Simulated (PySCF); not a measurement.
# How long does PBE0 take for C4H7NO2?

C4H7NO2 (SMILES CC=NCOC=O) has 14 atoms, and is taken here as neutral and with spin multiplicity 1. An NMR calculation at the PBE0/pcSseg-1 level (154 basis functions) took 29 s in PySCF, on 1 thread of an Arm Neoverse N1. Every run below took under a minute.

Neighbour distances: C–O 1.19 to 1.45 Å, C–N 1.25 to 1.40 Å, C–C 1.49 Å, C–H 1.08 to 1.10 Å. NMR calculation with field gradients, run with PySCF 2.14.0 (with in-house routines). Settings: pcSseg-1 (154 functions); density fitting. PBE0 took 29 s on 1 thread of an Arm Neoverse N1. Result: mean C shielding 80.1 ppm, mean H shielding 26.54 ppm, HOMO–LUMO gap 7.26 eV.

Another geometry was used too. Neighbour distances: C–O 1.19 to 1.43 Å, C–N 1.26 to 1.42 Å, C–C 1.50 Å, C–H 1.08 to 1.10 Å. NMR calculation, computed with PySCF 2.14.0 (with in-house routines). Settings: pcSseg-1 (154 functions); density fitting; continuum solvent, water. KT3 took 24 s on 1 thread of an Intel Xeon Platinum 8488C (Sapphire Rapids). Result: mean C shielding 82.5 ppm, mean H shielding 26.88 ppm, HOMO–LUMO gap 4.87 eV.

Times are wall-clock times, each measured once on a shared host, where other jobs can slow it. Results belong to these settings; their convergence is not shown here.
